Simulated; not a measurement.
# The cost of calculations on AlSiH5O

AlSiH5O (SMILES [OH][AlH][SiH3]) has 8 atoms, and is taken here as neutral and with spin multiplicity 3, which need not be its ground state. A run at the B3LYP5/ANO-RCC-VTZP level (168 basis functions) needed 3.1 min, on 2 threads of an Arm Neoverse V1. Every run below took under five minutes.

Neighbour distances include: Al–Si 2.42 Å, Al–O 1.64 Å, Si–H 1.48 Å, Al–H 1.56 Å. Single point, run with an electronic-structure code. Settings: def2-SVP (75 functions); unrestricted; no search from other starts. r²SCAN-D4 took 1.6 s on 1 thread of an AMD EPYC 9R45 (Zen 5). Result: energy −609.70972 hartree.

Another geometry was used too. Neighbour distances include: Al–Si 2.39 Å, Al–O 1.73 Å, Si–H 1.48 to 1.52 Å, Al–H 1.59 Å. The geometry need not be a minimum. Single point with forces, computed with an electronic-structure code. Settings: ANO-RCC-VTZP (168 functions); restricted open-shell. B3LYP5 took 3.1 min on 2 threads of an Arm Neoverse V1. Result: energy −611.09293 hartree, dipole 1.03 D.

The B3LYP5/ANO-RCC-VTZP run was launched with `dft run in.yaml --threads 2 --pin off --events-out ev --progress --plain --max-ram 4352MiB`.

Each time is the wall time of a single run on a host shared with other jobs, which makes it rough. The times of the program are those of a development build of December 2026. Unless noted, its times include a search for a lower state from other starts. Results belong to these settings; their convergence is not shown here.
